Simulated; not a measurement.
# The cost of calculations on Cu8In8Se13S3

The system is a periodic cell of composition Cu8In8Se13S3. A run at the HSE06 level (64 atoms, 1×1×1 k mesh) finished in 44 s, on one NVIDIA GB200 GPU and 8 threads of an Arm Neoverse V2. Every run below took under a minute.

Cell: 64 atoms, space group P1, edges of 11.418, 11.413 and 11.492 Å, angles of 90°, 23.40 Å³ per atom. Single point with forces, populations and analysis of states, run with an electronic-structure code. Settings: plane waves to 420 eV with PAW; a 1×1×1 k mesh; no spin polarisation. HSE06 took 44 s on one NVIDIA GB200 GPU and 8 threads of an Arm Neoverse V2. Result: gap 0.84 eV, largest force 0.736 eV/Å.

The forces show that the atoms are well away from equilibrium.

Starting cell: 64 atoms, space group P1, edges of 11.419, 11.419 and 11.491 Å, angles of 90°, 23.41 Å³ per atom. Relaxation of the atoms and part of the cell, computed with an electronic-structure code. Further output: populations. Settings: plane waves to 420 eV with PAW; a 1×1×1 shifted k mesh; no spin polarisation; symmetry off. PBEsol took 10 s on one NVIDIA GB200 GPU and 8 threads of an Arm Neoverse V2. Result: relaxed volume 23.40 Å³/atom, gap 0.90 eV.

The HSE06 run was launched with `dft run in.yaml --threads 8 --pin off --max-ram 118750MiB --runs-dir r --events-out ev --progress --plain --backend cuda --devices 0, --max-vram 170GiB`.

Each time is the wall time of a single run on a shared host, where other jobs can slow it. Other jobs may have used the GPU too. The program was a development build of December 2026, and later builds may differ in speed. Gaps are read on the k mesh, which can miss the band edges. The results hold for the settings shown, and need not be converged.
